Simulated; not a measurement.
# The cost of calculations on C3H4F3NO

C3H4F3NO (SMILES NC1OC1C(F)(F)F) has 12 atoms, and is taken here as neutral and with spin multiplicity 1. A run at the CCSD(T)/def2-SVP level (132 basis functions) finished in 14 s, on 2 threads of an Intel Xeon 6975P-C (Granite Rapids).

Neighbour distances include: C–F 1.34 Å, C–O 1.42 to 1.45 Å, C–N 1.40 Å, C–C 1.46 to 1.51 Å. Single points, computed with an electronic-structure code. Hardware for each run: 2 threads of an Intel Xeon 6975P-C (Granite Rapids).
- MP2 (def2-TZVPP, 304 functions; 8 frozen orbitals): 6.9 s; energy −545.42956 hartree, correlation energy −1.66847 hartree
- CCSD(T) (def2-SVP, 132 functions; 8 frozen orbitals): 14 s; energy −544.46583 hartree, correlation energy −1.36705 hartree

No ratio is drawn from the two times, since the runs differ in settings.

Another geometry was used too. Neighbour distances include: C–F 1.34 Å, C–O 1.40 to 1.41 Å, C–N 1.40 Å, C–C 1.47 to 1.51 Å. Single point, computed with an electronic-structure code. Settings: def2-SVP (132 functions); no search from other starts. r²SCAN-D4 took 1.3 s on 2 threads of an Intel Xeon 6975P-C (Granite Rapids). Result: energy −545.52986 hartree, HOMO–LUMO gap 7.36 eV.

The CCSD(T)/def2-SVP run was launched with `dft run input.yaml --threads 2 --pin off --max-ram 5220MiB --events-out events.jsonl --progress --plain --runs-dir runs`.

Times are wall-clock times, each measured once on a shared host, where other jobs can slow it. The times of the program are those of a development build of December 2026. Unless noted, its times include a search for a lower state from other starts. The results hold for the settings shown, and need not be converged.
